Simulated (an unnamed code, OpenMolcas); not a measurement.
# C2H4O: results and run times by method

C2H4O (SMILES C1CO1) has 7 atoms, and is taken here as neutral and with spin multiplicity 3, which need not be its ground state. A run at the B98/def2-TZVP level (117 basis functions) needed 41 s in OpenMolcas, on 1 thread of an Arm Neoverse V1.

Neighbour distances: C–O 1.42 Å, C–C 1.46 Å, C–H 1.09 Å. Single point, computed with OpenMolcas 26.06. Settings: def2-TZVP (117 functions); unrestricted; Cholesky decomposition. B98 took 41 s on 1 thread of an Arm Neoverse V1. Result: energy −153.50762 hartree, dipole 0.05 D.

Another geometry was used too. Neighbour distances: C–O 1.39 Å, C–C 1.46 Å, C–H 1.08 Å. Single point, computed with the unnamed code. Settings: def2-SVP (62 functions); unrestricted; no search from other starts. r²SCAN-D4 result: energy −153.28350 hartree.

The B98/def2-TZVP run was launched with `pymolcas job.input > job.log`.

Each time is the wall time of a single run on a host shared with other jobs, which makes it rough. The unnamed code was a development build of December 2026. Results belong to these settings; their convergence is not shown here.
